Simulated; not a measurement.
# Timings for HgSe: PBE and PBE0

The system is a crystal of composition HgSe. A run at the PBE0 level (2 atoms, 5×5×3 k mesh) took 58 s, on one NVIDIA H100 GPU and 2 threads of an AMD EPYC 7R13 (Zen 3).

Cell: 2 atoms, space group Cm, edges of 3.364, 3.364 and 5.949 Å, angles of 100.7°, 100.7° and 61.4°, 28.85 Å³ per atom. Single points with forces and stress, computed with an electronic-structure code. Settings: a 5×5×3 k mesh; no spin polarisation.

| Method | Basis | Gap (eV) | Pressure (GPa) | Largest force (eV/Å) | Wall time | Hardware | Notes |
| --- | --- | --- | --- | --- | --- | --- | --- |
| PBE | all-electron LAPW | none | −6.1 | 0.082 | 11 s | 1 thread, Arm Neoverse V1 |  |
| PBE0 | PAW, 420 eV | none | −8.4 | 0.095 | 58 s | 1 × NVIDIA H100 + 2 threads, AMD EPYC 7R13 (Zen 3) | also fields on a grid |

No cost ratio is given, since the runs differ in hardware and settings.

Each time is the wall time of a single run on a shared host, where other jobs can slow it. Other jobs may have used the GPU too. The program was a development build of December 2026, and later builds may differ in speed. Results belong to these settings; their convergence is not shown here.
